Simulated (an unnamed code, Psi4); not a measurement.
# What PBE and CCSD(T) cost for OsH6

OsH6 has 7 atoms, and is taken here with a charge of −4 and with spin multiplicity 1. A run at the CCSD(T)/def2-TZVPPD level (161 basis functions) took 31 s in the unnamed code, on 4 threads of an Arm Neoverse V2, building on an earlier run.

Neighbour distances: Os–H 1.60 to 1.68 Å. Single points, run with the unnamed code. Settings: core potential; started from an earlier run. Hardware for each run: 4 threads of an Arm Neoverse V2.

| Method | Basis | Energy (hartree) | Correlation energy (hartree) | HOMO–LUMO gap (eV) | Wall time | Notes |
| --- | --- | --- | --- | --- | --- | --- |
| LDA | def2-TZVPD (97 functions) | −93.44762 | – | 0.21 | 0.90 s | no search from other starts |
| PBE-D4 | def2-TZVPD (97 functions) | −93.74476 | – | 0.21 | 1.6 s | no search from other starts |
| r²SCAN-D4 | def2-TZVPD (97 functions) | −93.67681 | – | 0.28 | 3.0 s | no search from other starts |
| HF | def2-TZVPD (97 functions) | −92.47824 | – | 2.15 | 0.40 s | no search from other starts |
| HSE06-D4 | def2-TZVPD (97 functions) | −93.65007 | – | 0.25 | 1.8 s | no search from other starts |
| PBE0-D4 | def2-TZVPD (97 functions) | −93.65267 | – | 0.73 | 2.7 s |  |
| ωB97X-V | def2-TZVPD (97 functions) | −93.50830 | – | 2.30 | 10 s | no search from other starts |
| MP2 | def2-TZVPD (97 functions) | −93.09849 | −0.62025 | – | 0.75 s | no frozen orbitals; no search from other starts |
| RPA@PBE | def2-TZVPD (97 functions) | −93.31289 | −0.86635 | – | 3.5 s | no frozen orbitals; no search from other starts |
| CCSD(T) | def2-TZVPPD (161 functions) | −93.25369 | −0.77046 | – | 31 s | no frozen orbitals; no search from other starts |

No ratio to PBE-D4/def2-TZVPD is drawn for the higher levels, because of different settings or a start from an earlier run. The highest filled level lies above zero in at least one run, where the extra charge is then held only by the finite basis. The T1 diagnostic reaches 0.075, so coupled cluster is less dependable here than usual.

Another geometry was used too. Neighbour distances: Os–H 2.17 Å. Single points, run with Psi4 1.11. Settings: core potential.

| Method | Basis | Energy (hartree) | Correlation energy (hartree) | HOMO–LUMO gap (eV) | Notes |
| --- | --- | --- | --- | --- | --- |
| B97-3c | def2-mTZVP (54 functions) | −93.38373 | – | 1.32 |  |
| HF | def2-SVP (62 functions) | −92.08328 | – | 13.01 | also forces |
| B3LYP | def2-TZVP (76 functions) | −93.21738 | – | 3.40 | also forces |
| MP2 | def2-SVP (62 functions) | −92.49265 | −0.40936 | – | no frozen orbitals |

No ratio to B97-3c/def2-mTZVP is drawn for B3LYP/def2-TZVP or MP2/def2-SVP, since the runs differ in hardware or settings. The highest filled level lies above zero in at least one run, where the extra charge is then held only by the finite basis.

The CCSD(T)/def2-TZVPPD run was launched with `dft run in.yaml --threads 4 --pin off --events-out ev --progress --plain --max-ram 3916MiB`.

Each time is the wall time of a single run on a shared host, where other jobs can slow it. The times of the unnamed code are those of a development build of December 2026. Unless noted, its times include a search for a lower state from other starts. Results belong to these settings; their convergence is not shown here.
